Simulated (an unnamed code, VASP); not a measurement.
RbCaBr3: results and run times by method

The system is a crystal of composition RbCaBr3. A relaxation of cell and atoms at the r²SCAN+rVV10 level (10 atoms, 4×4×4 k mesh) finished in 3.9 min in the unnamed code, on 4 threads of an Arm Neoverse V1.

Starting cell: 10 atoms, space group R-3, edges of 7.626, 7.628 and 8.615 Å, angles of 90°, 116.3° and 120°, 37.31 Å³ per atom. Relaxation of cell and atoms, computed with the unnamed code. Further output: fields on a grid. Settings: plane waves to 500 eV with PAW; a 4×4×4 k mesh; no spin polarisation. r²SCAN+rVV10 took 3.9 min on 4 threads of an Arm Neoverse V1. Result: relaxed volume 37.35 Å³/atom, gap 5.24 eV.

The cell is the same as at the start above. Single point with forces, stress and fields on a grid, run with VASP 6.6.1. Settings: plane waves to 500 eV with PAW (Br, Ca_sv, Rb_sv); a 4×4×4 k mesh; no spin polarisation. PBEsol result: gap 4.60 eV, pressure 0.1 GPa, largest force 0.010 eV/Å.

The r²SCAN+rVV10 run was launched with:
    dft run input.yaml --threads 4 --pin off --max-ram 4608MiB --backend cpu --events-out ev --progress --plain --runs-dir out

Each time is the wall time of a single run on a shared host, where other jobs can slow it. The times of the unnamed code are those of a development build of December 2026. Gaps are read on the k mesh, which can miss the band edges. Results belong to these settings; their convergence is not shown here.
